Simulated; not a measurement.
# How long does HSE06 take for Ti36O72F?

The system is a supercell of composition Ti36O72F with a charge of +1 per cell. A run at the HSE06 level (109 atoms, 1×1×1 k mesh) finished in 17 s, on one NVIDIA H100 GPU and 4 threads of an AMD EPYC 7R13 (Zen 3), building on an earlier run.

Cell: 109 atoms, edges of 11.396, 11.396 and 11.091 Å, angles of 110°, 110° and 90°, 11.56 Å³ per atom. Single points with forces, computed with an electronic-structure code. Settings: a 1×1×1 k mesh; no spin polarisation. Hardware for each run: one NVIDIA H100 GPU and 4 threads of an AMD EPYC 7R13 (Zen 3).
- PBE (plane waves to 420 eV with PAW (an earlier set); started from an earlier run): 2.9 s; gap 2.21 eV, largest force 0.033 eV/Å
- r²SCAN (plane waves to 500 eV with PAW (an earlier set)): 3.1 s; gap 2.62 eV, largest force 0.536 eV/Å
- HSE06 (plane waves to 420 eV with PAW (an earlier set); started from an earlier run; also populations and analysis of states): 17 s; gap 3.74 eV, largest force 1.474 eV/Å

No ratio to PBE is drawn for r²SCAN or HSE06, since the runs differ in settings. The gap is 1.53 eV wider with HSE06 than with PBE.

Each time is the wall time of a single run on a shared host, where other jobs can slow it. Other jobs may have used the GPU too. The program was a development build of December 2026, and later builds may differ in speed. Gaps lie between the cell's highest filled and lowest empty level on the k mesh. Results belong to these settings; their convergence is not shown here.
